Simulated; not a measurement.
# Timings for Pt3Si: PBE, RPA@PBE and more

Pt3Si has 4 atoms, and is taken here as neutral and with spin multiplicity 3, which need not be its ground state. A run at the RPA@PBE/def2-TZVP level (157 basis functions) took 18 s, on 2 threads of an Arm Neoverse V2, building on an earlier run.

Neighbour distances: Pt–Pt 2.50 to 2.65 Å, Pt–Si 2.31 to 2.36 Å. Single points, computed with an electronic-structure code. Settings: def2-TZVP (157 functions); unrestricted; no search from other starts; core potential; started from an earlier run. Hardware for each run: 2 threads of an Arm Neoverse V2.

| Method | Energy (hartree) | Correlation energy (hartree) | Wall time | Notes |
| --- | --- | --- | --- | --- |
| BLYP-D4 | −647.60155 | – | 11 s |  |
| PBE-D4 | −647.62989 | – | 10 s |  |
| r²SCAN-D4 | −647.74870 | – | 26 s |  |
| HF | −644.19377 | – | 8.5 s |  |
| HSE06-D4 | −647.45293 | – | 15 s |  |
| PBE0-D4 | −647.45839 | – | 17 s |  |
| ωB97X-V | −647.38996 | – | 1.8 min |  |
| RPA@PBE | −646.02982 | −1.94429 | 18 s | 5 frozen orbitals |

No ratio to PBE-D4 is drawn for the higher levels, because of a start from an earlier run. ⟨S²⟩ of the unrestricted determinant reaches 2.31, against 2.00 for a pure spin state.

The RPA@PBE run was launched with `dft run in.yaml --threads 2 --pin off --events-out ev --progress --plain --max-ram 4352MiB`.

Each time is the wall time of a single run on a shared host, where other jobs can slow it. The program was a development build of December 2026, and later builds may differ in speed. The results hold for the settings shown, and need not be converged.
